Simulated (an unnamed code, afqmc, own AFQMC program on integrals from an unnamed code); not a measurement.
What PBE and CCSDT(Q) cost for HfS

HfS has 2 atoms, and is taken here as neutral and with spin multiplicity 3, which need not be its ground state. A run at the CCSDT(Q)/def2-TZVPP level (98 basis functions) needed 24 s in the unnamed code, on one NVIDIA H100 GPU and 2 threads of an AMD EPYC 7R13 (Zen 3).

Neighbour distances: Hf–S 2.16 Å. Single points, computed with the unnamed code. Settings: unrestricted; core potential.

Method    Basis                       Energy (hartree)  Correlation energy (hartree)  Dipole (D)  Wall time  Hardware                                            Notes
PBE       def2-TZVPP (98 functions)   −446.02284        –                             –           7.0 s      1 × NVIDIA H100 + 2 threads, AMD EPYC 7R13 (Zen 3)
r²SCAN    def2-TZVPP (98 functions)   −446.16748        –                             5.53        11 s       1 × NVIDIA H100 + 2 threads, AMD EPYC 7R13 (Zen 3)  also forces
HF        def2-TZVPP (98 functions)   −444.99193        –                             –           6.0 s      1 thread, AMD EPYC 7R13 (Zen 3)
B3LYP     def2-TZVPP (98 functions)   −446.20135        –                             –           3.7 s      1 × NVIDIA H100 + 2 threads, AMD EPYC 7R13 (Zen 3)
BHLYP     def2-TZVPP (98 functions)   −446.06024        –                             –           2.8 s      1 × NVIDIA H100 + 2 threads, AMD EPYC 7R13 (Zen 3)
ωB97M-V   def2-TZVPP (98 functions)   −446.05698        –                             5.94        12 s       1 × NVIDIA H100 + 2 threads, AMD EPYC 7R13 (Zen 3)  also forces
B2PLYP    def2-TZVPP (98 functions)   −445.87173        –                             –           4.3 s      1 × NVIDIA H100 + 2 threads, AMD EPYC 7R13 (Zen 3)  9 frozen orbitals
RPA@PBE   def2-TZVPP (98 functions)   −445.38983        −0.43072                      –           4.4 s      1 × NVIDIA H100 + 2 threads, AMD EPYC 7R13 (Zen 3)  9 frozen orbitals
CCSD(T)   def2-TZVPP (98 functions)   −445.26025        −0.26831                      –           51 s       1 × NVIDIA H100 + 2 threads, AMD EPYC 7R13 (Zen 3)  9 frozen orbitals
CCSD(T)   def2-QZVPP (151 functions)  −445.29049        −0.28646                      –           58 s       1 × NVIDIA H100 + 2 threads, AMD EPYC 7R13 (Zen 3)  9 frozen orbitals
CCSDT(Q)  def2-TZVPP (98 functions)   −445.26221        −0.27028                      –           24 s       1 × NVIDIA H100 + 2 threads, AMD EPYC 7R13 (Zen 3)  9 frozen orbitals

No ratio to PBE/def2-TZVPP is drawn for the higher levels, because of different settings or searches for a lower state. CCSDT(Q)/def2-TZVPP lies 1.96 millihartree below CCSD(T)/def2-TZVPP.

The geometry is the same as above. Single point, run with afqmc (an in-house AFQMC program). Settings: def2-SVP (50 functions); unrestricted; 10 correlated electrons; integrals made beforehand. AFQMC/CISD (phaseless, with the CISD trial state; statistical error 0.26 millihartree) result: energy −445.05007 hartree.

The CCSDT(Q)/def2-TZVPP run was launched with:
    dft run in.yaml --threads 2 --pin off --events-out ev --progress --plain --max-ram 15360MiB --backend cuda --devices 0, --max-vram 18GiB

Each time is the wall time of a single run on a host shared with other jobs, which makes it rough. Other jobs may have used the GPU too. The unnamed code was a development build of December 2026, and later builds may differ in speed. Unless noted, its times include a search for a lower state from other starts. The results hold for the settings shown, and need not be converged.
